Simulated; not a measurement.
# In20As20H2: results and run times by method

The system is a slab of composition In20As20H2. A run at the HSE06-D3(BJ) level (42 atoms, 2×2×1 k mesh) needed 1.9 min, on one NVIDIA H100 GPU and 2 threads of an AMD EPYC 7R13 (Zen 3). Every run below took under five minutes.

Cell: 42 atoms, edges of 8.567, 12.116 and 24.067 Å, angles of 90°. Single points, computed with an electronic-structure code. Settings: a 2×2×1 k mesh; no spin polarisation. Hardware for each run: one NVIDIA H100 GPU and 2 threads of an AMD EPYC 7R13 (Zen 3).
- PBE (plane waves to 420 eV with PAW; also forces): 5.8 s; gap 0.30 eV, largest force 1.244 eV/Å
- RPBE (plane waves to 420 eV with PAW; also forces): 4.5 s; gap 0.37 eV, largest force 1.381 eV/Å
- r²SCAN (plane waves to 500 eV with PAW; also forces): 20 s; gap 0.54 eV, largest force 1.259 eV/Å
- HSE06-D3(BJ) (plane waves to 420 eV with PAW): 1.9 min; gap 0.83 eV

No ratio to PBE is drawn for r²SCAN or HSE06-D3(BJ), since the runs differ in settings. The gap is 0.53 eV wider with HSE06-D3(BJ) than with PBE. The forces show that the atoms are well away from equilibrium.

Times are wall-clock times, each measured once on a shared host, where other jobs can slow it. Other jobs may have used the GPU too. The times of the program are those of a development build of December 2026. Gaps lie between the cell's highest filled and lowest empty level on the k mesh. Results belong to these settings; their convergence is not shown here.
